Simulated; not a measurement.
# What PBE and r²SCAN cost for VRu2Al

The system is a crystal of composition VRu2Al. A relaxation of cell and atoms at the r²SCAN level (4 atoms, 14×14×14 k mesh) finished in 51 s, on 1 thread of an Intel Xeon Platinum 8488C (Sapphire Rapids). Every run below took under a minute.

Starting cell: 4 atoms, space group Fm-3m, edges of 4.243 Å, angles of 60°, 13.51 Å³ per atom. Relaxations of cell and atoms, run with an electronic-structure code. Settings: a 14×14×14 k mesh; no spin polarisation.
- PBE (plane waves to 420 eV with PAW): 21 s on 1 thread of an Arm Neoverse V2; relaxed volume 13.49 Å³/atom, no gap
- r²SCAN (plane waves to 500 eV with PAW): 51 s on 1 thread of an Intel Xeon Platinum 8488C (Sapphire Rapids); relaxed volume 13.25 Å³/atom, no gap

No cost ratio is given, since the runs differ in hardware and settings.

The r²SCAN run was launched with `dft run input.yaml --threads 1 --pin off --max-ram 2560MiB --backend cpu --events-out ev --progress --plain --runs-dir out`.

Times are wall-clock times, each measured once on a shared host, where other jobs can slow it. The times of the program are those of a development build of December 2026. Results belong to these settings; their convergence is not shown here.
